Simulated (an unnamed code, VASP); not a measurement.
# What r²SCAN cost for NaRuH2

The system is a crystal of composition NaRuH2. A run at the r²SCAN level (4 atoms, 10×10×10 k mesh) took 38 s in the unnamed code, on 1 thread of an Arm Neoverse V1, building on an earlier run.

Cell: 4 atoms, space group R-3m, edges of 2.950, 2.950 and 5.636 Å, angles of 105.2°, 105.2° and 60°, 10.12 Å³ per atom. Single point with forces, stress and populations, computed with VASP 6.6.1. Settings: plane waves to 520 eV with PAW (H, Na_pv, Ru_pv); a 7×7×7 k mesh; noncollinear spin; LDA+SOC with 1 MPI rank on an Intel Xeon Platinum 8375C (Ice Lake). Result: pressure −7.7 GPa, largest force 0.006 eV/Å.

Cell: 4 atoms, space group R-3m, edges of 2.950, 2.950 and 5.636 Å, angles of 105.2°, 105.2° and 60°, 10.12 Å³ per atom. Single point with forces, stress, bands on a path, DOS, Bader charges, populations and fields on a grid, run with the unnamed code. Settings: plane waves to 500 eV with PAW; a 10×10×10 k mesh; no spin polarisation; started from an earlier run. r²SCAN took 38 s on 1 thread of an Arm Neoverse V1. Result: no gap, pressure −10.4 GPa, largest force 1.285 eV/Å.

The forces show that the atoms are well away from equilibrium.

The r²SCAN run was launched with `dft run input.yaml --threads 1 --pin off --max-ram 2560MiB --backend cpu --events-out ev --progress --plain --runs-dir out`.

Times are wall-clock times, each measured once on a shared host, where other jobs can slow it. The times of the unnamed code are those of a development build of December 2026. Results belong to these settings; their convergence is not shown here.
